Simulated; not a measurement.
# Timings for Cd16Si15P32: PBEsol and HSE06

The system is a supercell of composition Cd16Si15P32 with a charge of −4 per cell. A run at the HSE06 level (63 atoms, 1×1×1 shifted k mesh) needed 33 s, on one NVIDIA GB300 GPU and 8 threads of an Arm Neoverse V2. Every run below took under a minute.

Cell: 63 atoms, edges of 11.289, 11.289 and 10.501 Å, angles of 90°, 21.24 Å³ per atom. Single point with forces, populations and analysis of states, run with an electronic-structure code. Settings: plane waves to 420 eV with PAW; a 1×1×1 shifted k mesh; no spin polarisation; symmetry off. HSE06 took 33 s on one NVIDIA GB300 GPU and 8 threads of an Arm Neoverse V2. Result: gap 1.02 eV, largest force 0.343 eV/Å.

Starting cell: 63 atoms, edges of 11.289, 11.289 and 10.501 Å, angles of 90°, 21.24 Å³ per atom. Its atoms' positions may differ from those above. Relaxation of the atoms, run with an electronic-structure code. Further output: populations. Settings: plane waves to 420 eV with PAW; a 1×1×1 shifted k mesh; no spin polarisation; symmetry off. PBEsol took 7.4 s on one NVIDIA GB300 GPU and 8 threads of an Arm Neoverse V2. Result: gap 1.33 eV.

The HSE06 run was launched with `dft run in.yaml --threads 8 --pin off --max-ram 118750MiB --runs-dir r --events-out ev --progress --plain --backend cuda --devices 0,`.

Each time is the wall time of a single run on a shared host, where other jobs can slow it. Other jobs may have used the GPU too. The times of the program are those of a development build of December 2026. Gaps lie between the cell's highest filled and lowest empty level on the k mesh. The results hold for the settings shown, and need not be converged.
